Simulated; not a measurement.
# The cost of calculations on ZnNHSO

ZnNHSO (SMILES O=[S+][NH][Zn]) has 5 atoms, and is taken here with a charge of +1 and with spin multiplicity 2. A run at the CCSD(T)/def2-SVP level (82 basis functions) needed 50 s, on 1 thread of an Arm Neoverse V1. Every run below took under five minutes.

Neighbour distances: Zn–N 2.15 Å, S–O 1.46 Å, N–S 1.57 Å, N–H 1.03 Å. Single points, computed with an electronic-structure code. Settings: unrestricted. Each run used 1 thread of an Arm Neoverse V1.
- PBE0 (def2-TZVPD, 183 functions; also forces): 26 s; energy −2307.39271 hartree
- MP2 (def2-TZVPP, 182 functions; 12 frozen orbitals): 94 s; energy −2306.39474 hartree, correlation energy −1.38520 hartree
- CCSD(T) (def2-SVP, 82 functions; 12 frozen orbitals): 50 s; energy −2305.27887 hartree, correlation energy −0.84030 hartree

No ratio to PBE0/def2-TZVPD is drawn for MP2/def2-TZVPP or CCSD(T)/def2-SVP, since the runs differ in settings. ⟨S²⟩ of the unrestricted determinant reaches 1.26, against 0.75 for a pure spin state. The T1 diagnostic reaches 0.045, so coupled cluster is less dependable here than usual.

Another geometry was used too. Neighbour distances: Zn–N 2.15 Å, S–O 1.41 Å, N–S 1.57 Å, N–H 1.02 Å. Single point, run with an electronic-structure code. Settings: def2-SVP (82 functions); unrestricted; no search from other starts. r²SCAN-D4 took 5.7 s on 1 thread of an Arm Neoverse V1. Result: energy −2307.23213 hartree.

The CCSD(T)/def2-SVP run was launched with `dft run input.yaml --threads 1 --pin off --max-ram 2610MiB --events-out events.jsonl --progress --plain --runs-dir runs`.

Each time is the wall time of a single run on a host shared with other jobs, which makes it rough. The program was a development build of December 2026, and later builds may differ in speed. Unless noted, its times include a search for a lower state from other starts. Results belong to these settings; their convergence is not shown here.
